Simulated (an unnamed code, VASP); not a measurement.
# What r²SCAN cost for ZrTa2

The system is a crystal of composition ZrTa2. A relaxation of cell and atoms at the r²SCAN+SOC level (6 atoms, 6×6×6 k mesh) needed 5.4 min in the unnamed code, on 2 threads of an Arm Neoverse V1, building on an earlier run.

Starting cell: 6 atoms, space group Fd-3m, edges of 5.440 Å, angles of 60°, 18.98 Å³ per atom. Relaxation of cell and atoms, run with the unnamed code. Further output: DOS, Bader charges, populations and fields on a grid. Settings: plane waves to 500 eV with fully relativistic PAW; a 6×6×6 k mesh; noncollinear spin; started from an earlier run. r²SCAN+SOC took 5.4 min on 2 threads of an Arm Neoverse V1. Result: relaxed volume 20.21 Å³/atom, no gap.

Starting cell: 6 atoms, space group Fd-3m, edges of 5.574 Å, angles of 60°, 20.40 Å³ per atom. Relaxation of cell and atoms, computed with VASP 6.6.1. Settings: plane waves to 600 eV with PAW (Ta_pv, Zr_sv); an 8×8×8 k mesh; no spin polarisation; PBE. Result: relaxed volume 20.37 Å³/atom, no gap.

The r²SCAN+SOC run was launched with `dft run input.yaml --threads 2 --pin off --max-ram 3584MiB --backend cpu --events-out ev --progress --plain --runs-dir out`.

Times are wall-clock times, each measured once on a host shared with other jobs, which makes it rough. The unnamed code was a development build of December 2026, and later builds may differ in speed. Results belong to these settings; their convergence is not shown here.
